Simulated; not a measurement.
BSi17N23 at 2 levels of theory: results, times and hardware

The system is a supercell of composition BSi17N23 with a charge of +1 per cell. A run at the HSE06 level (41 atoms, 1×1×1 shifted k mesh) took 72 s, on 7 threads of an Arm Neoverse V2. Every run below took under five minutes.

Cell: 41 atoms, edges of 7.625, 7.625 and 8.731 Å, angles of 90°, 90° and 120°, 10.72 Å³ per atom. Single points with forces, populations and analysis of states, computed with an electronic-structure code. Settings: plane waves to 420 eV with PAW; a 1×1×1 shifted k mesh; spin-polarised; symmetry off.

Method  Gap (eV)  Largest force (eV/Å)  Net moment (μB)  Wall time  Hardware
HSE06   2.14      0.431                 1.00             72 s       7 threads, Arm Neoverse V2
HSE06   2.14      0.430                 1.00             7.2 s      1 × NVIDIA GB200 + 8 threads, Arm Neoverse V2

No ratio is drawn from the two times, since the runs differ in hardware and settings.

Starting cell: 41 atoms, edges of 7.625, 7.625 and 8.731 Å, angles of 90°, 90° and 120°, 10.72 Å³ per atom. Its atoms' positions may differ from those above. Relaxation of the atoms, run with an electronic-structure code. Further output: populations. Settings: plane waves to 420 eV with PAW; a 1×1×1 shifted k mesh; spin-polarised; symmetry off. PBEsol took 4.5 s on one NVIDIA GB200 GPU and 8 threads of an Arm Neoverse V2. Result: gap 0.95 eV, net moment 1.00 μB.

The HSE06 (CPU) run was launched with:
    dft run in.yaml --threads 7 --pin off --max-ram 13300MiB --runs-dir r --events-out ev --progress --plain

Times are wall-clock times, each measured once on a shared host, where other jobs can slow it. Other jobs may have used the GPU too. The times of the program are those of a development build of December 2026. With spin, its times can include a search for a lower state. Gaps lie between the cell's highest filled and lowest empty level on the k mesh. The 1×1×1 mesh is coarse, and a denser one would cost more. The results hold for the settings shown, and need not be converged.
